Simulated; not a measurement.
# CHBCl: results and run times by method

CHBCl has 4 atoms, and is taken here with a charge of +1 and with spin multiplicity 5, which need not be its ground state. A run at the CCSDT(Q)/cc-pVDZ level (51 basis functions) needed 52 s, on 1 thread of an Intel Xeon Platinum 8488C (Sapphire Rapids).

Neighbour distances: C–Cl 1.72 Å, B–C 1.48 Å, C–H 1.09 Å. Single points, run with an electronic-structure code. Hardware for each run: 1 thread of an Intel Xeon Platinum 8488C (Sapphire Rapids).

| Method | Basis | Energy (hartree) | Correlation energy (hartree) | Wall time | Notes |
| --- | --- | --- | --- | --- | --- |
| PBE | cc-pVDZ (51 functions) | −522.84691 | – | 0.96 s | unrestricted |
| r²SCAN | cc-pVDZ (51 functions) | −523.06319 | – | 2.0 s | unrestricted; also forces |
| HF | cc-pVDZ (51 functions) | −522.08396 | – | 0.78 s | unrestricted |
| B3LYP | cc-pVDZ (51 functions) | −523.13507 | – | 1.4 s | unrestricted |
| BHLYP | cc-pVDZ (51 functions) | −523.08580 | – | 1.8 s | unrestricted |
| r²SCANh | cc-pVDZ (51 functions) | −523.05799 | – | 2.4 s | unrestricted |
| B2PLYP | cc-pVDZ (51 functions) | −522.90006 | – | 2.4 s | 7 frozen orbitals; unrestricted |
| RPA@PBE | cc-pVDZ (51 functions) | −522.52926 | −0.48835 | 2.3 s | 7 frozen orbitals; unrestricted |
| SC-NEVPT2(4,9) | 6-31G (33 functions) | −522.12476 | – | 3.0 s | frozen core; restricted open-shell |
| CCSD(T) | cc-pVDZ (51 functions) | −522.38229 | −0.29833 | 8.5 s | 7 frozen orbitals; unrestricted; also forces |
| CCSDT(Q) | cc-pVDZ (51 functions) | −522.38455 | −0.30058 | 52 s | 7 frozen orbitals; unrestricted |

No ratio to PBE/cc-pVDZ is drawn for the higher levels, because of different settings or searches for a lower state. CCSDT(Q)/cc-pVDZ lies 2.26 millihartree below CCSD(T)/cc-pVDZ.

The CCSDT(Q)/cc-pVDZ run was launched with `dft run in.yaml --threads 1 --pin off --events-out ev --progress --plain --max-ram 2393MiB`.

Each time is the wall time of a single run on a host shared with other jobs, which makes it rough. The program was a development build of December 2026, and later builds may differ in speed. Unless noted, its times include a search for a lower state from other starts. Results belong to these settings; their convergence is not shown here.
